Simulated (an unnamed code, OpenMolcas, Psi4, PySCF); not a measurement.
CH3BFNO at 19 levels of theory: results, times and hardware

CH3BFNO (SMILES NC1(F)BO1) has 8 atoms, and is taken here as neutral and with spin multiplicity 1. A run at the CCSD(T)/def2-TZVPP level (197 basis functions) needed 74 s in the unnamed code, on 2 threads of an AMD EPYC 7B13 (Zen 3).

Neighbour distances include: C–F 1.37 Å, C–O 1.46 Å, C–N 1.39 Å, B–O 1.34 Å. Single points, computed with the unnamed code. Each one ran with 2 threads of an AMD EPYC 7B13 (Zen 3).

Method     Basis                       Energy (hartree)  Correlation energy (hartree)  HOMO–LUMO gap (eV)  Dipole (D)  Wall time  Notes
BLYP-D4    def2-TZVPP (197 functions)  −294.64636        –                             4.85                –           1.9 s
revPBE-D4  def2-TZVPP (197 functions)  −294.62074        –                             4.88                –           1.6 s
B97M-V     def2-TZVPP (197 functions)  −294.63742        –                             5.55                –           7.0 s
r²SCAN-D4  def2-TZVPP (197 functions)  −294.54967        –                             5.49                1.93        3.6 s      also forces
BHLYP-D4   def2-TZVPP (197 functions)  −294.55493        –                             9.79                –           2.4 s
HSE06-D4   def2-TZVPP (197 functions)  −294.36644        –                             6.58                –           2.6 s
PBE0-D4    def2-TZVPP (197 functions)  −294.38051        –                             7.37                –           2.3 s
PBE-QIDH   def2-TZVPP (197 functions)  −294.33244        –                             –                   –           4.5 s      5 frozen orbitals
MP2        def2-QZVPP (375 functions)  −294.19239        −1.02070                      –                   –           15 s       5 frozen orbitals
RPA@PBE    def2-TZVPP (197 functions)  −294.56494        −1.46372                      –                   –           4.0 s      5 frozen orbitals
CCSD(T)    def2-TZVPP (197 functions)  −294.15724        −0.99885                      –                   –           74 s       5 frozen orbitals

On like hardware and at like settings, PBE-QIDH/def2-TZVPP took about 2.4 times as long as BLYP-D4/def2-TZVPP, RPA@PBE/def2-TZVPP about 2.2 times and CCSD(T)/def2-TZVPP about 40 times. No ratio to BLYP-D4/def2-TZVPP is drawn for r²SCAN-D4/def2-TZVPP or MP2/def2-QZVPP, since the runs differ in settings.

Another geometry was used too. Neighbour distances include: C–F 1.37 Å, C–O 1.46 Å, C–N 1.39 Å, B–O 1.33 Å. Single points, run with Psi4 1.11. Settings: 6-31G* (76 functions).

Method  Energy (hartree)  Correlation energy (hartree)  HOMO–LUMO gap (eV)  Dipole (D)  Hardware                                             Notes
PBE     −294.22858        –                             4.87                1.85        1 thread, Intel Xeon 6975P-C (Granite Rapids)        also forces
r²SCAN  −294.40511        –                             5.58                1.96        1 thread, Intel Xeon 6975P-C (Granite Rapids)        also forces
HF      −293.02463        –                             15.13               2.41        1 thread, Intel Xeon Platinum 8259CL (Cascade Lake)  also forces
B3LYP   −294.55470        –                             7.03                1.97        1 thread, Intel Xeon 6975P-C (Granite Rapids)        also forces
B2PLYP  −294.28104        –                             –                   –           1 thread, AMD EPYC 7R43 (Zen 3)                      5 frozen orbitals; density fitting for correlation
MP2     −293.73155        −0.70692                      –                   –           1 thread, Intel Xeon Platinum 8259CL (Cascade Lake)  5 frozen orbitals
MP3     −293.74253        −0.71790                      –                   –           1 thread, AMD EPYC 7R43 (Zen 3)                      5 frozen orbitals
CCSD    −293.75517        −0.73055                      –                   –           1 thread, Intel Xeon Platinum 8259CL (Cascade Lake)  5 frozen orbitals

On like hardware and at like settings, B3LYP took about as long as PBE. No ratio to PBE is drawn for the other higher levels, since the runs differ in hardware or settings. MP2 gives 97 % of the correlation energy of CCSD.

The geometry is the same as just above. Single points, computed with PySCF 2.14.0.

Method   Basis                   Energy (hartree)  Correlation energy (hartree)  HOMO–LUMO gap (eV)  Dipole (D)  Hardware                                                Notes
PBE      6-31G* (76 functions)   −294.22858        –                             4.87                1.85        1 thread, Intel Xeon at 2.7 GHz
r²SCAN   6-31G* (76 functions)   −294.40510        –                             5.58                1.96        1 thread, Intel Xeon at 2.7 GHz
PBE0     6-31G* (76 functions)   −294.23996        –                             7.54                1.98        1 thread, Intel Xeon at 2.7 GHz
B2PLYP   6-31G* (76 functions)   −294.28094        –                             –                   –           1 thread, Intel Xeon at 2.7 GHz                         5 frozen orbitals
MP2      6-31G** (85 functions)  −293.75823        −0.72410                      –                   –           1 thread, Intel Xeon at 2.5 GHz (Skylake/Cascade Lake)  5 frozen orbitals; also forces
CCSD(T)  6-31G* (76 functions)   −293.77596        −0.75133                      –                   –           1 thread, Intel Xeon at 2.7 GHz                         5 frozen orbitals

The geometry is the same as just above. Single points, run with OpenMolcas 26.06. Settings: 6-31G* (76 functions). Hardware for each run: 1 thread of an AMD EPYC 7R43 (Zen 3).

Method   Energy (hartree)  Correlation energy (hartree)  HOMO–LUMO gap (eV)  Dipole (D)  Notes
PBE      −294.22858        –                             4.87                1.85        also forces
r²SCAN   −294.40509        –                             5.58                1.96        also forces
HF       −293.02463        –                             15.13               2.41        also forces
B3LYP    −294.55470        –                             7.03                1.97        also forces
B2PLYP   −294.28094        –                             –                   –           5 frozen orbitals
MP2      −293.73155        −0.70692                      –                   –           5 frozen orbitals
CCSD(T)  −293.77596        −0.75133                      –                   –           5 frozen orbitals

MP2 gives 94 % of the correlation energy of CCSD(T).

The CCSD(T)/def2-TZVPP run was launched with:
    dft run in.yaml --threads 2 --pin off --events-out ev --progress --plain --max-ram 4352MiB

Times are wall-clock times, each measured once on a host shared with other jobs, which makes it rough. The unnamed code was a development build of December 2026, and later builds may differ in speed. Unless noted, its times include a search for a lower state from other starts. Results belong to these settings; their convergence is not shown here.
